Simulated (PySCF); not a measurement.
# How long does PBE0 take for C3H12N2OSi2?

C3H12N2OSi2 (SMILES CN(C)C(=O)[SiH](N)[SiH3]) has 20 atoms, and is taken here as neutral and with spin multiplicity 1. An NMR calculation at the PBE0/pcSseg-1 level (210 basis functions) finished in 72 s in PySCF, on 1 thread of an Arm Neoverse N1. Every run below took under five minutes.

Neighbour distances include: Si–Si 2.35 Å, Si–N 1.75 Å, Si–C 1.93 Å, C–O 1.22 Å. TDDFT calculation with polarisability, run with PySCF 2.14.0 (with in-house routines). Settings: def2-SVPD (267 functions); density fitting; continuum solvent, cyclohexane. CAM-B3LYP (6 singlets) took 2.5 min on 1 thread of an Arm Neoverse N1. Result: lowest singlet excitation 4.80 eV, HOMO–LUMO gap 8.75 eV.

The geometry is the same as above. NMR calculation, computed with PySCF 2.14.0 (with in-house routines). Settings: pcSseg-1 (210 functions); density fitting; continuum solvent, methanol. PBE0 took 72 s on 1 thread of an Arm Neoverse N1. Result: mean C shielding 101.4 ppm, mean H shielding 28.12 ppm, HOMO–LUMO gap 6.51 eV.

Times are wall-clock times, each measured once on a shared host, where other jobs can slow it. The results hold for the settings shown, and need not be converged.
